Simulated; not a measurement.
# BSiH5O2: results and run times by method

BSiH5O2 (SMILES BO[SiH2]O) has 9 atoms, and is taken here as neutral and with spin multiplicity 1. A run at the CCSD(T)/def2-TZVP level (160 basis functions) finished in 35 s, on 2 threads of an Arm Neoverse V1. Every run below took under five minutes.

Neighbour distances at the start include: Si–O 1.69 to 1.75 Å, B–O 1.43 Å, Si–H 1.49 to 1.50 Å, O–H 0.93 Å. Geometry optimisations, computed with an electronic-structure code. Settings: def2-SVP (85 functions).
- PBE-D4 (no search from other starts): 34 s on 1 thread of an Arm Neoverse V2; energy −467.31422 hartree, dipole 1.75 D
- r²SCAN-D4: 32 s on 2 threads of an AMD EPYC 9R14 (Zen 4); energy −467.55381 hartree, dipole 1.60 D
- B3LYP: 71 s on 1 thread of an Arm Neoverse V1; energy −467.70394 hartree, dipole 1.58 D

No ratio to PBE-D4 is drawn for r²SCAN-D4 or B3LYP, since the runs differ in hardware and settings.

Another geometry was used too. Neighbour distances include: Si–O 1.65 to 1.68 Å, B–O 1.35 Å, Si–H 1.48 to 1.49 Å, O–H 0.96 Å. Single point, run with an electronic-structure code. Settings: def2-TZVP (160 functions). CCSD(T) (8 frozen orbitals) took 35 s on 2 threads of an Arm Neoverse V1. Result: energy −467.21840 hartree, correlation energy −0.74173 hartree.

The CCSD(T)/def2-TZVP run was launched with `dft run input.yaml --threads 2 --pin off --max-ram 4350MiB --events-out events.jsonl --progress --plain --runs-dir runs`.

Times are wall-clock times, each measured once on a shared host, where other jobs can slow it. The program was a development build of December 2026, and later builds may differ in speed. Unless noted, its times include a search for a lower state from other starts. The results hold for the settings shown, and need not be converged.
